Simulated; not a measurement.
# What PBE and CCSD(T) cost for C4H7FSi

C4H7FSi (SMILES CC(F)C1=C[SiH2]1) has 13 atoms, and is taken here as neutral and with spin multiplicity 1. A run at the CCSD(T)/def2-TZVPP level (295 basis functions) took 8.1 min, on 4 threads of an Intel Xeon Platinum 8488C (Sapphire Rapids).

Neighbour distances include: Si–C 1.80 to 1.81 Å, C–F 1.39 Å, C–C 1.33 to 1.51 Å, Si–H 1.48 Å. Single points, computed with an electronic-structure code. Each run used 4 threads of an Intel Xeon Platinum 8488C (Sapphire Rapids).

| Method | Basis | Energy (hartree) | Correlation energy (hartree) | HOMO–LUMO gap (eV) | Dipole (D) | Wall time | Notes |
| --- | --- | --- | --- | --- | --- | --- | --- |
| PBE-D4 | def2-TZVPP (295 functions) | −545.56425 | – | 4.94 | 1.88 | 2.6 s | also forces |
| r²SCAN-D4 | def2-TZVPP (295 functions) | −545.85148 | – | 5.39 | 1.93 | 4.0 s | also forces |
| B3LYP-D4 | def2-TZVPP (295 functions) | −546.05558 | – | 6.73 | 1.89 | 6.0 s | also forces |
| PBE0-D4 | def2-TZVPP (295 functions) | −545.61166 | – | 7.15 | – | 3.2 s |  |
| ωB97X-V | def2-TZVPP (295 functions) | −545.89007 | – | 11.70 | – | 8.0 s |  |
| B2PLYP | def2-TZVPP (295 functions) | −545.69235 | – | – | – | 8.5 s | 10 frozen orbitals |
| MP2 | def2-QZVPP (565 functions) | −545.07288 | −1.09413 | – | – | 37 s | 10 frozen orbitals |
| CCSD(T) | def2-TZVPP (295 functions) | −545.06770 | −1.10912 | – | – | 8.1 min | 10 frozen orbitals |

At the same numerical settings on the same kind of machine, r²SCAN-D4/def2-TZVPP took about 1.5 times as long as PBE-D4/def2-TZVPP, and B3LYP-D4/def2-TZVPP about 2.3 times. No ratio to PBE-D4/def2-TZVPP is drawn for the other higher levels, since the runs differ in settings.

The CCSD(T)/def2-TZVPP run was launched with `dft run in.yaml --threads 4 --pin off --events-out ev --progress --plain --max-ram 10444MiB`.

Each time is the wall time of a single run on a shared host, where other jobs can slow it. The program was a development build of December 2026, and later builds may differ in speed. Unless noted, its times include a search for a lower state from other starts. The results hold for the settings shown, and need not be converged.
